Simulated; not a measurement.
# The cost of calculations on Ge4H6

Ge4H6 has 10 atoms, and is taken here with a charge of −1 and with spin multiplicity 2. A run at the PBE0-D4/def2-TZVPD level (270 basis functions) took 18 s, on 4 threads of an Intel Xeon Platinum 8223CL. Every run below took under a minute.

Neighbour distances: Ge–Ge 2.46 Å, Ge–H 1.55 to 1.58 Å. Single points, run with an electronic-structure code. Settings: def2-TZVPD (270 functions); unrestricted; no search from other starts. Each one ran with 4 threads of an Intel Xeon Platinum 8223CL.
- PBE-D4 (started from an earlier run): 6.5 s; energy −8310.42541 hartree
- CAM-B3LYP-D4 (started from an earlier run): 25 s; energy −8312.15282 hartree
- PBE0-D4: 18 s; energy −8310.64027 hartree

No ratio to PBE-D4 is drawn for CAM-B3LYP-D4 or PBE0-D4, because of different settings or a start from an earlier run. The highest filled level lies above zero in at least one run, where the extra charge is then held only by the finite basis.

The PBE0-D4 run was launched with `dft run in.yaml --threads 4 --pin off --events-out ev --progress --plain --max-ram 8704MiB`.

Times are wall-clock times, each measured once on a shared host, where other jobs can slow it. The program was a development build of December 2026, and later builds may differ in speed. The results hold for the settings shown, and need not be converged.
